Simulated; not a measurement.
# The cost of calculations on C5H4F3NO

C5H4F3NO (SMILES N#CC1(C(F)(F)F)COC1) has 14 atoms, and is taken here as neutral and with spin multiplicity 1. A run at the r²SCAN-D4/def2-SVP level (160 basis functions) took 8.1 s, on 2 threads of an Intel Xeon at 2.5 GHz (Skylake/Cascade Lake). Every run below took under ten seconds.

Neighbour distances include: C–F 1.34 Å, C–O 1.42 Å, C–N 1.14 Å, C–C 1.44 to 1.54 Å. Single points, computed with an electronic-structure code. Each run used 2 threads of an Intel Xeon at 2.5 GHz (Skylake/Cascade Lake).

| Method | Basis | Energy (hartree) | HOMO–LUMO gap (eV) | Wall time | Notes |
| --- | --- | --- | --- | --- | --- |
| r²SCAN-D4 | def2-SVP (160 functions) | −621.61482 | 6.13 | 8.1 s | no search from other starts |
| HF | STO-3G (54 functions) | −611.02727 | – | 1.4 s |  |

No ratio is drawn from the two times, since the runs differ in settings.

The r²SCAN-D4/def2-SVP run was launched with `dft run input.yaml --threads 2 --pin off --max-ram 5220MiB --events-out events.jsonl --progress --plain --runs-dir runs`.

Each time is the wall time of a single run on a host shared with other jobs, which makes it rough. The program was a development build of December 2026, and later builds may differ in speed. Unless noted, its times include a search for a lower state from other starts. The results hold for the settings shown, and need not be converged.
